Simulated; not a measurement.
# What PBE and PBE0 cost for C2H4BS

C2H4BS (SMILES BC(=C)[S-]) has 8 atoms, and is taken here with a charge of −1 and with spin multiplicity 1. A geometry optimisation at the PBE0-D4/def2-TZVPD level (193 basis functions) needed 1.8 min, on 2 threads of an Arm Neoverse V2. Every run below took under five minutes.

Neighbour distances at the start include: C–S 1.74 Å, C–C 1.36 Å, B–C 1.53 Å, C–H 1.08 Å. Geometry optimisations, computed with an electronic-structure code.
- BLYP-D4 (def2-SVP, 80 functions): 39 s on 1 thread of an Arm Neoverse V1; energy −501.42618 hartree
- PBE (6-31G*, 72 functions): 15 s on 1 thread of an AMD EPYC 9R45 (Zen 5); energy −501.33657 hartree
- PBE0-D4 (def2-TZVPD, 193 functions): 1.8 min on 2 threads of an Arm Neoverse V2; energy −501.46877 hartree

No ratio to PBE/6-31G* is drawn for PBE0-D4/def2-TZVPD, since the runs differ in hardware and settings.

The PBE0-D4/def2-TZVPD run was launched with `dft run in.yaml --threads 2 --pin off --events-out ev --progress --plain --max-ram 4352MiB`.

Each time is the wall time of a single run on a shared host, where other jobs can slow it. The times of the program are those of a development build of December 2026. Unless noted, its times include a search for a lower state from other starts. Results belong to these settings; their convergence is not shown here.
